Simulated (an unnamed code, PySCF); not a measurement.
# C2H10GaNSi at 10 levels of theory: results, times and hardware

C2H10GaNSi has 15 atoms, and is taken here as neutral and with spin multiplicity 1.

Neighbour distances include: Ga–N 1.85 Å, Ga–C 1.96 to 1.97 Å, Si–N 1.73 Å, Si–H 1.49 to 1.50 Å. Single points, run with the unnamed code. Settings: def2-TZVPP.

| Method | Energy (hartree) | Dipole (D) | Wall time | Hardware | Notes |
| --- | --- | --- | --- | --- | --- |
| LDA | −2346.00408 | 1.38 | 0.82 s | 8 threads, AMD EPYC 9R45 (Zen 5) | also forces |
| PBE-D4 | −2350.81868 | 1.42 | 1.0 s | 8 threads, AMD EPYC 9R45 (Zen 5) | also forces |
| B97M-V | −2350.99291 | 1.61 | 3.4 s | 8 threads, AMD EPYC 9R45 (Zen 5) | also forces |
| r²SCAN-D4 | −2351.32733 | 1.46 | 1.7 s | 8 threads, AMD EPYC 9R45 (Zen 5) | also forces |
| B3LYP-D4 | −2351.54733 | 1.41 | 1.9 s | 8 threads, AMD EPYC 9R45 (Zen 5) | also forces |
| PBE0-D4 | −2350.90958 | 1.46 | 1.9 s | 8 threads, AMD EPYC 9R45 (Zen 5) | also forces |
| ωB97M-V | −2351.23655 | 1.47 | 4.1 s | 8 threads, AMD EPYC 9R45 (Zen 5) | also forces |
| PBE-QIDH | −2350.46522 | – | 2.5 s | 8 threads, AMD EPYC 9R45 (Zen 5) |  |
| MP2 | −2349.24252 | – | 1.7 s | 8 threads, AMD EPYC 9R45 (Zen 5) |  |
| CCSD(T) | −2349.16729 | – | 7.4 s | 1 × NVIDIA H100 + 2 threads, AMD EPYC 7R13 (Zen 3) |  |
| CCSD(T) | −2349.32937 | – | 2.0 min | 8 threads, AMD EPYC 9R45 (Zen 5) |  |

At the same numerical settings on the same kind of machine, r²SCAN-D4 took about 1.6 times as long as PBE-D4, and ωB97M-V about 4.0 times. No ratio to PBE-D4 is drawn for some of the others, since the runs differ in hardware or settings.

Another geometry was used too. Neighbour distances include: Ga–N 1.85 Å, Ga–C 1.96 to 1.97 Å, Si–N 1.72 Å, Si–H 1.49 Å. Single points, run with PySCF 2.14.0. Settings: def2-TZVPP (323 functions); density fitting. Each one ran with 2 threads of an AMD EPYC 9R45 (Zen 5).

| Method | Energy (hartree) | HOMO–LUMO gap (eV) | Dipole (D) | Notes |
| --- | --- | --- | --- | --- |
| PBE-D4 | −2350.81850 | 4.97 | 1.48 |  |
| r²SCAN-D4 | −2351.32793 | 5.53 | 1.52 |  |
| PBE0-D4 | −2350.91028 | 7.06 | 1.52 |  |
| PBE-QIDH | −2350.40112 | – | – | 22 frozen orbitals |

The PBE-QIDH (PySCF) run was launched with `python input.py`.

Each time is the wall time of a single run on a host shared with other jobs, which makes it rough. Other jobs may have used the GPU too. The times of the unnamed code are those of a development build of December 2026. Unless noted, its times include a search for a lower state from other starts. The results hold for the settings shown, and need not be converged.
